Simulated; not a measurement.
# What PBE and HSE06 cost for Mo31S64

The system is a supercell of composition Mo31S64 with a charge of −3 per cell. A run at the HSE06 level (95 atoms, 1×1×1 shifted k mesh) took 3.3 min, on one NVIDIA H100 GPU and 4 threads of an AMD EPYC 7R13 (Zen 3), building on an earlier run. Every run below took under five minutes.

Cell: 95 atoms, edges of 12.489, 12.489 and 12.083 Å, angles of 90°, 90° and 120°, 17.18 Å³ per atom. Single points with forces, computed with an electronic-structure code. Settings: spin-polarised; total moment held. Hardware for each run: one NVIDIA H100 GPU and 4 threads of an AMD EPYC 7R13 (Zen 3).
- PBE (plane waves to 420 eV with PAW (an earlier set); 2×2×2 shifted mesh; started from an earlier run; also populations, field gradients and analysis of states): 40 s; gap 0.12 eV, largest force 0.098 eV/Å, net moment 1.00 μB
- r²SCAN (plane waves to 500 eV with PAW (an earlier set); 1×1×1 shifted mesh): 32 s; gap 0.28 eV, largest force 0.223 eV/Å, net moment 1.00 μB
- HSE06 (plane waves to 420 eV with PAW (an earlier set); 1×1×1 shifted mesh; started from an earlier run; also populations, field gradients and analysis of states): 3.3 min; largest force 0.594 eV/Å

No ratio to PBE is drawn for r²SCAN or HSE06, since the runs differ in settings. At one k point in this cell, the results of HSE06 may be off.

Each time is the wall time of a single run on a shared host, where other jobs can slow it. Other jobs may have used the GPU too. The program was a development build of December 2026, and later builds may differ in speed. With spin, its times can include a search for a lower state. Gaps lie between the cell's highest filled and lowest empty level on the k mesh. Results belong to these settings; their convergence is not shown here.
